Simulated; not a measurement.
# What HF and r²SCAN cost for ZnSnSiH4O

ZnSnSiH4O (SMILES O=[SiH][SnH2][ZnH]) has 8 atoms, and is taken here as neutral and with spin multiplicity 1. A run at the r²SCAN-D4/def2-SVP level (109 basis functions) took 2.6 s, on 2 threads of an Arm Neoverse V2. Every run below took under a minute.

Neighbour distances include: Zn–Sn 2.54 Å, Sn–Si 2.52 Å, Si–O 1.50 Å, Sn–H 1.70 Å. Single points, run with an electronic-structure code. Each run used 2 threads of an Arm Neoverse V2.

| Method | Basis | Energy (hartree) | HOMO–LUMO gap (eV) | Wall time | Notes |
| --- | --- | --- | --- | --- | --- |
| r²SCAN-D4 | def2-SVP (109 functions) | −2360.37406 | 3.60 | 2.6 s | no search from other starts; core potential |
| HF | STO-3G (63 functions) | −8082.21010 | – | 34 s |  |

No cost ratio is given, since the runs differ in settings.

The r²SCAN-D4/def2-SVP run was launched with `dft run input.yaml --threads 2 --pin off --max-ram 4350MiB --events-out events.jsonl --progress --plain --runs-dir runs`.

Each time is the wall time of a single run on a shared host, where other jobs can slow it. The times of the program are those of a development build of December 2026. Unless noted, its times include a search for a lower state from other starts. Results belong to these settings; their convergence is not shown here.
